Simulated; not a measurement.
What PBE and CCSD(T) cost for CrH4

CrH4 has 5 atoms, and is taken here as neutral and with spin multiplicity 5, which need not be its ground state. A run at the CCSD(T)/def2-SVP level (51 basis functions) took 20 s, on 1 thread of an AMD EPYC 9B45 (Zen 5). Every run below took under a minute.

Neighbour distances: Cr–H 1.59 Å. Single points, run with an electronic-structure code. Settings: def2-SVP (51 functions). Each one ran with 1 thread of an AMD EPYC 9B45 (Zen 5).

Method   Energy (hartree)  Correlation energy (hartree)  Wall time  Notes
PBE      −1046.23613       –                             16 s       unrestricted
r²SCAN   −1046.45251       –                             26 s       unrestricted
HF       −1045.21303       –                             2.8 s      unrestricted
B3LYP    −1046.49988       –                             9.5 s      unrestricted
PBE0     −1046.24218       –                             7.0 s      unrestricted
ωB97M-V  −1046.36274       –                             34 s       unrestricted
B2PLYP   −1046.15492       –                             7.5 s      9 frozen orbitals; unrestricted
MP2      −1045.35275       −0.13972                      3.1 s      9 frozen orbitals; unrestricted
RPA@PBE  −1045.53558       −0.40296                      17 s       9 frozen orbitals; unrestricted
CCSD(T)  −1045.40407       −0.21469                      20 s       9 frozen orbitals; restricted open-shell

No ratio to PBE is drawn for the higher levels, because of different settings or searches for a lower state. ⟨S²⟩ of the unrestricted determinant reaches 6.54, against 6.00 for a pure spin state. The T1 diagnostic reaches 0.093, so coupled cluster is less dependable here than usual.

The CCSD(T) run was launched with:
    dft run in.yaml --threads 1 --pin off --events-out ev --progress --plain --max-ram 2393MiB

Each time is the wall time of a single run on a host shared with other jobs, which makes it rough. The times of the program are those of a development build of December 2026. Unless noted, its times include a search for a lower state from other starts. Results belong to these settings; their convergence is not shown here.
